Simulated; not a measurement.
How long does PBE0 take for Pd2S?

Pd2S has 3 atoms, and is taken here as neutral and with spin multiplicity 1. A run at the PBE0-D4/def2-TZVP level (117 basis functions) finished in 6.5 s, on 4 threads of an Arm Neoverse V1. Every run below took under ten seconds.

Neighbour distances: Pd–Pd 2.69 Å, Pd–S 2.13 to 2.14 Å. Single points, run with an electronic-structure code. Settings: def2-TZVP (117 functions); core potential. Each one ran with 4 threads of an Arm Neoverse V1.

Method     Energy (hartree)  HOMO–LUMO gap (eV)  Wall time  Notes
PBE-D4     −653.92890        –                   2.4 s      no search from other starts; started from an earlier run
r²SCAN-D4  −654.10314        –                   6.5 s      no search from other starts; started from an earlier run
PBE0-D4    −653.87492        1.71                6.5 s

No ratio to PBE-D4 is drawn for r²SCAN-D4 or PBE0-D4, because of different settings or a start from an earlier run.

The PBE0-D4 run was launched with:
    dft run in.yaml --threads 4 --pin off --events-out ev --progress --plain --max-ram 3916MiB

Times are wall-clock times, each measured once on a shared host, where other jobs can slow it. The times of the program are those of a development build of December 2026. Unless noted, its times include a search for a lower state from other starts. The results hold for the settings shown, and need not be converged.
